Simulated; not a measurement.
# The cost of calculations on C2O2Se

C2O2Se (SMILES O=c1oc1=[Se]) has 5 atoms, and is taken here as neutral and with spin multiplicity 1. A run at the CCSD(T)/def2-SVP level (88 basis functions) finished in 25 s, on 1 thread of an AMD EPYC (Zen 3). Every run below took under a minute.

Neighbour distances: C–Se 1.73 Å, C–O 1.18 to 1.42 Å, C–C 1.42 Å. Single points, run with an electronic-structure code. Hardware for each run: 1 thread of an AMD EPYC (Zen 3).
- PBE0 (def2-TZVPD, 211 functions; also forces): 32 s; energy −2627.69603 hartree, HOMO–LUMO gap 3.92 eV, dipole 1.27 D
- MP2 (def2-TZVPP, 172 functions; 13 frozen orbitals): 15 s; energy −2626.33057 hartree, correlation energy −1.03747 hartree
- CCSD(T) (def2-SVP, 88 functions; 13 frozen orbitals): 25 s; energy −2625.60951 hartree, correlation energy −0.89020 hartree

No ratio to PBE0/def2-TZVPD is drawn for MP2/def2-TZVPP or CCSD(T)/def2-SVP, since the runs differ in settings.

Another geometry was used too. Neighbour distances: C–Se 1.72 Å, C–O 1.17 to 1.42 Å, C–C 1.40 Å. Single point, run with an electronic-structure code. Settings: def2-SVP (88 functions); no search from other starts. r²SCAN-D4 took 4.8 s on 1 thread of an AMD EPYC (Zen 3). Result: energy −2627.55046 hartree.

The CCSD(T)/def2-SVP run was launched with `dft run input.yaml --threads 1 --pin off --max-ram 2610MiB --events-out events.jsonl --progress --plain --runs-dir runs`.

Each time is the wall time of a single run on a shared host, where other jobs can slow it. The times of the program are those of a development build of December 2026. Unless noted, its times include a search for a lower state from other starts. Results belong to these settings; their convergence is not shown here.
